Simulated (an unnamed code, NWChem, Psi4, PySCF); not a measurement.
# What PBE and CCSD(T) cost for C2H6S

C2H6S has 9 atoms, and is taken here with a charge of +1 and with spin multiplicity 2. A run at the CCSD(T)/cc-pVDZ level (76 basis functions) took 29 s in the unnamed code, on 1 thread of an Arm Neoverse V1.

Neighbour distances: C–S 1.80 Å, C–H 1.09 Å. Single points, run with the unnamed code. Settings: cc-pVDZ (76 functions); unrestricted. Hardware for each run: 1 thread of an Arm Neoverse V1.

| Method | Energy (hartree) | Correlation energy (hartree) | Wall time | Notes |
| --- | --- | --- | --- | --- |
| PBE | −477.40699 | – | 8.4 s |  |
| SVWN5 | −475.54559 | – | 4.5 s |  |
| r²SCAN | −477.61758 | – | 18 s |  |
| HF | −476.47724 | – | 2.5 s |  |
| B3LYP | −477.71450 | – | 11 s |  |
| HSE06 | −477.44555 | – | 12 s |  |
| ωB97M-V | −477.61003 | – | 91 s |  |
| PBE-QIDH | −477.32370 | – | 13 s | 7 frozen orbitals |
| MP2 | −476.87582 | −0.39858 | 2.7 s | 7 frozen orbitals |
| RPA@PBE | −477.15012 | −0.70395 | 15 s | 7 frozen orbitals |
| CCSD(T) | −476.93918 | −0.46194 | 29 s | 7 frozen orbitals |

No ratio to PBE is drawn for the higher levels, because of different settings or searches for a lower state. MP2 gives 86 % of the correlation energy of CCSD(T).

The geometry is the same as above. Single points, computed with Psi4 1.11. Settings: cc-pVDZ (76 functions); unrestricted.

| Method | Energy (hartree) | Correlation energy (hartree) | Hardware | Notes |
| --- | --- | --- | --- | --- |
| PBE | −477.40699 | – | 1 thread, AMD EPYC 9R45 (Zen 5) |  |
| r²SCAN | −477.61762 | – | 1 thread, AMD EPYC 9R45 (Zen 5) | also forces |
| HF | −476.47724 | – | 1 thread, Intel Xeon at 2.7 GHz | also forces |
| B3LYP | −477.71450 | – | 1 thread, AMD EPYC 7R43 (Zen 3) | also forces |
| DSD-PBEP86 | −477.18509 | – | 1 thread, Intel Xeon Platinum 8488C (Sapphire Rapids) | 7 frozen orbitals; density fitting for correlation |
| MP2 | −476.87582 | −0.39858 | 1 thread, Intel Xeon at 2.7 GHz | 7 frozen orbitals |
| MP3 | −476.91902 | −0.44178 | 1 thread, Intel Xeon Platinum 8488C (Sapphire Rapids) | 7 frozen orbitals |
| CCSD | −476.92629 | −0.44905 | 1 thread, Intel Xeon at 2.7 GHz | 7 frozen orbitals |

No ratio to PBE is drawn for the higher levels, since the runs differ in hardware or settings. MP2 gives 89 % of the correlation energy of CCSD. A busy host probably lengthened the run of MP2.

The geometry is the same as above. Single points, computed with PySCF 2.14.0. Settings: cc-pVDZ (76 functions); unrestricted. Each one ran with 1 thread of an Arm Neoverse V1.

| Method | Energy (hartree) | Correlation energy (hartree) | Notes |
| --- | --- | --- | --- |
| PBE | −477.40699 | – |  |
| r²SCAN | −477.61758 | – |  |
| B3LYP | −477.71450 | – |  |
| B2PLYP | −477.45564 | – | 7 frozen orbitals |
| CCSD(T) | −476.93918 | −0.46194 | 7 frozen orbitals |

The geometry is the same as above. Single points, computed with NWChem 7.3.0. Settings: cc-pVDZ (76 functions); unrestricted.

| Method | Energy (hartree) | Correlation energy (hartree) | Hardware | Notes |
| --- | --- | --- | --- | --- |
| PBE | −477.40699 | – | 1 thread, Intel Xeon 6975P-C (Granite Rapids) |  |
| r²SCAN | −477.61758 | – | 1 thread, Intel Xeon 6975P-C (Granite Rapids) |  |
| HF | −476.47724 | – | 1 thread, AMD EPYC 7R43 (Zen 3) |  |
| CAM-B3LYP | −477.64824 | – | 1 thread, Intel Xeon Platinum 8581C (Emerald Rapids) |  |
| B2PLYP | −477.45564 | – | 1 thread, Intel Xeon Platinum 8581C (Emerald Rapids) | 7 frozen orbitals |
| MP2 | −476.87582 | −0.39858 | 1 thread, AMD EPYC 7R43 (Zen 3) | 7 frozen orbitals |
| MP3 | −476.91902 | −0.44178 | 1 thread, Intel Xeon Platinum 8581C (Emerald Rapids) | 7 frozen orbitals |
| CCSD(T) | −476.93918 | −0.46194 | 1 thread, Intel Xeon Platinum 8375C (Ice Lake) | 7 frozen orbitals |

MP2 gives 86 % of the correlation energy of CCSD(T).

The CCSD(T) (unnamed code) run was launched with `dft run run.yaml --threads 1 --pin off --max-ram 3480MiB --events-out events.jsonl --progress --plain --runs-dir runs`.

Each time is the wall time of a single run on a shared host, where other jobs can slow it. The times of the unnamed code are those of a development build of December 2026. Unless noted, its times include a search for a lower state from other starts. Results belong to these settings; their convergence is not shown here.
